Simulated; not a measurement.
# How long does r²SCAN take for NaCa4Lu3?

The system is a crystal of composition NaCa4Lu3. A run at the r²SCAN level (8 atoms, 6×6×6 k mesh) took 89 s, on 1 thread of an Arm Neoverse V2. Every run below took under five minutes.

Cell: 8 atoms, space group R-3m, edges of 7.419 Å, angles of 59.5°, 35.64 Å³ per atom. Single points with forces and stress, run with an electronic-structure code. Settings: a 6×6×6 k mesh; no spin polarisation. Each run used 1 thread of an Arm Neoverse V2.

| Method | Basis | Gap (eV) | Pressure (GPa) | Wall time | Notes |
| --- | --- | --- | --- | --- | --- |
| PBE | PAW, 420 eV | none | 0.0 | 3.7 min | also bands on a path, DOS, Bader charges, populations and fields on a grid |
| r²SCAN | PAW, 500 eV | none | 0.3 | 89 s |  |

No cost ratio is given, since the runs differ in settings.

The r²SCAN run was launched with `dft run input.yaml --threads 1 --pin off --max-ram 2560MiB --backend cpu --events-out ev --progress --plain --runs-dir out`.

Each time is the wall time of a single run on a host shared with other jobs, which makes it rough. The program was a development build of December 2026, and later builds may differ in speed. Results belong to these settings; their convergence is not shown here.
